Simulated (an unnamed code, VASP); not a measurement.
# The cost of calculations on AlH3

The system is a periodic cell of composition AlH3. A run at the r²SCAN level (16 atoms, 8×6×4 k mesh) took 68 s in the unnamed code, on 4 threads of an Arm Neoverse V2.

Cell: 16 atoms, space group P-1, edges of 4.075, 4.905 and 7.939 Å, angles of 88.1°, 77° and 87.8°, 9.65 Å³ per atom. Single points with forces, stress, bands on a path, DOS, populations and fields on a grid, computed with the unnamed code. Settings: an 8×6×4 k mesh; no spin polarisation. Hardware for each run: 4 threads of an Arm Neoverse V2.

| Method | Basis | Gap (eV) | Pressure (GPa) | Largest force (eV/Å) | Wall time |
| --- | --- | --- | --- | --- | --- |
| PBE | PAW, 420 eV | 1.94 | 0.0 | 0.009 | 42 s |
| r²SCAN | PAW, 500 eV | 2.54 | −1.8 | 0.132 | 68 s |

No cost ratio is given, since the runs differ in settings.

Starting cell: 8 atoms, space group C2/m, edges of 4.995, 4.995 and 4.337 Å, angles of 121.9°, 121.9° and 58.3°, 9.17 Å³ per atom. Relaxation of cell and atoms, run with VASP 6.6.1. Settings: plane waves to 550 eV with PAW (Al, H); a 6×6×6 k mesh; no spin polarisation; r²SCAN+rVV10. Result: relaxed volume 9.35 Å³/atom, gap 1.43 eV.

r²SCAN+rVV10 includes a first relaxation with PBE.

The r²SCAN run was launched with `dft run input.yaml --threads 4 --pin off --max-ram 8192MiB --backend cpu --events-out ev --progress --plain --runs-dir out`.

Times are wall-clock times, each measured once on a host shared with other jobs, which makes it rough. The times of the unnamed code are those of a development build of December 2026. Gaps are read on the k mesh, which can miss the band edges. Results belong to these settings; their convergence is not shown here.
